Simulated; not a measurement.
# How long does PBE0 take for Nb2Si2?

Nb2Si2 has 4 atoms, and is taken here with a charge of −1 and with spin multiplicity 2. A run at the PBE0-D4/def2-TZVPD level (166 basis functions) finished in 11 s, on 4 threads of an Arm Neoverse V2, building on an earlier run. Every run below took under a minute.

Neighbour distances: Nb–Nb 2.03 Å, Nb–Si 2.56 Å, Si–Si 2.20 Å. Single points, computed with an electronic-structure code. Settings: def2-TZVPD (166 functions); unrestricted; no search from other starts; core potential; started from an earlier run. Each run used 4 threads of an Arm Neoverse V2.

| Method | Energy (hartree) | Wall time |
| --- | --- | --- |
| PBE-D4 | −692.61486 | 11 s |
| r²SCAN-D4 | −692.83697 | 21 s |
| PBE0-D4 | −692.56214 | 11 s |

No ratio to PBE-D4 is drawn for r²SCAN-D4 or PBE0-D4, because of a start from an earlier run. ⟨S²⟩ of the unrestricted determinant reaches 1.83, against 0.75 for a pure spin state.

The PBE0-D4 run was launched with `dft run in.yaml --threads 4 --pin off --events-out ev --progress --plain --max-ram 3916MiB`.

Each time is the wall time of a single run on a shared host, where other jobs can slow it. The program was a development build of December 2026, and later builds may differ in speed. Results belong to these settings; their convergence is not shown here.
